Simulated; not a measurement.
# How long does r²SCAN take for CH2FSi2?

CH2FSi2 (SMILES F[SiH2]C#[Si]) has 6 atoms, and is taken here as neutral and with spin multiplicity 2. A run at the r²SCAN-D4/def2-SVP level (74 basis functions) needed 8.7 s, on 1 thread of an Arm Neoverse V1. Every run below took under ten seconds.

Neighbour distances: Si–F 1.63 Å, Si–C 1.74 to 1.84 Å, Si–H 1.46 to 1.47 Å. Single points, computed with an electronic-structure code. Settings: unrestricted. Hardware for each run: 1 thread of an Arm Neoverse V1.
- r²SCAN-D4 (def2-SVP, 74 functions; no search from other starts): 8.7 s; energy −717.64408 hartree
- HF (STO-3G, 30 functions): 0.93 s; energy −707.68696 hartree

No cost ratio is given, since the runs differ in settings. ⟨S²⟩ of the unrestricted determinant reaches 1.45, against 0.75 for a pure spin state.

The r²SCAN-D4/def2-SVP run was launched with `dft run input.yaml --threads 1 --pin off --max-ram 2610MiB --events-out events.jsonl --progress --plain --runs-dir runs`.

Times are wall-clock times, each measured once on a host shared with other jobs, which makes it rough. The program was a development build of December 2026, and later builds may differ in speed. Unless noted, its times include a search for a lower state from other starts. Results belong to these settings; their convergence is not shown here.
